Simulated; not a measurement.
# How long does r²SCAN take for Hf5F2?

The system is a crystal of composition Hf5F2. A run at the r²SCAN level (7 atoms, 12×12×12 k mesh) finished in 1.8 min, on 1 thread of an Intel Xeon 6975P-C (Granite Rapids).

Cell: 7 atoms, space group R-3m, edges of 15.814 Å, angles of 11.6°, 19.93 Å³ per atom. Single points with forces and stress, computed with an electronic-structure code. Settings: a 12×12×12 k mesh; no spin polarisation. Each run used 1 thread of an Intel Xeon 6975P-C (Granite Rapids).

| Method | Basis | Gap (eV) | Pressure (GPa) | Largest force (eV/Å) | Wall time | Notes |
| --- | --- | --- | --- | --- | --- | --- |
| PBE | PAW, 420 eV | none | 0.0 | 0.003 | 3.9 min | also bands on a path, DOS, Bader charges, populations and fields on a grid |
| r²SCAN | PAW, 500 eV | none | −1.9 | 0.253 | 1.8 min |  |

No cost ratio is given, since the runs differ in settings.

The r²SCAN run was launched with `dft run input.yaml --threads 1 --pin off --max-ram 2560MiB --backend cpu --events-out ev --progress --plain --runs-dir out`.

Times are wall-clock times, each measured once on a host shared with other jobs, which makes it rough. The program was a development build of December 2026, and later builds may differ in speed. Results belong to these settings; their convergence is not shown here.
